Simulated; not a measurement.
# How long does HSE06 take for Na32BeH32?

The system is a supercell of composition Na32BeH32 with a charge of +2 per cell. A run at the HSE06 level (65 atoms, 1×1×1 shifted k mesh) took 2.1 min, on 7 threads of an Arm Neoverse V2. Every run below took under five minutes.

Cell: 65 atoms, edges of 9.586 Å, angles of 90°, 13.55 Å³ per atom. Single point with forces, populations and analysis of states, computed with an electronic-structure code. Settings: plane waves to 420 eV with PAW; a 1×1×1 shifted k mesh; no spin polarisation; symmetry off. HSE06 took 2.1 min on 7 threads of an Arm Neoverse V2. Result: largest force 0.061 eV/Å.

At one k point in this cell, the results of HSE06 may be off.

Starting cell: 65 atoms, edges of 9.586 Å, angles of 90°, 13.55 Å³ per atom. Its atoms' positions may differ from those above. Relaxation of the atoms, computed with an electronic-structure code. Further output: populations. Settings: plane waves to 420 eV with PAW; a 1×1×1 shifted k mesh; no spin polarisation; symmetry off. PBEsol took 50 s on 7 threads of an Arm Neoverse V2. Result: gap 3.57 eV.

The HSE06 run was launched with `dft run in.yaml --threads 7 --pin off --max-ram 13300MiB --runs-dir r --events-out ev --progress --plain`.

Times are wall-clock times, each measured once on a shared host, where other jobs can slow it. The times of the program are those of a development build of December 2026. Gaps lie between the cell's highest filled and lowest empty level on the k mesh. Results belong to these settings; their convergence is not shown here.
